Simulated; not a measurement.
# Timings for CHFGeSi: HF and r²SCAN

CHFGeSi has 5 atoms, and is taken here as neutral and with spin multiplicity 1. A run at the r²SCAN-D4/def2-SVP level (83 basis functions) took 3.6 s, on 1 thread of an AMD EPYC 7R43 (Zen 3). Every run below took under ten seconds.

Neighbour distances include: Ge–Si 2.84 Å, Ge–C 1.81 Å, Si–F 1.67 Å, Si–C 1.87 Å. Single points, run with an electronic-structure code. Each one ran with 1 thread of an AMD EPYC 7R43 (Zen 3).

| Method | Basis | Energy (hartree) | Wall time | Notes |
| --- | --- | --- | --- | --- |
| r²SCAN-D4 | def2-SVP (83 functions) | −2504.45070 | 3.6 s | no search from other starts |
| HF | STO-3G (38 functions) | −2473.25775 | 0.38 s |  |

No ratio is drawn from the two times, since the runs differ in settings.

The r²SCAN-D4/def2-SVP run was launched with `dft run input.yaml --threads 1 --pin off --max-ram 2610MiB --events-out events.jsonl --progress --plain --runs-dir runs`.

Each time is the wall time of a single run on a shared host, where other jobs can slow it. The program was a development build of December 2026, and later builds may differ in speed. Unless noted, its times include a search for a lower state from other starts. Results belong to these settings; their convergence is not shown here.
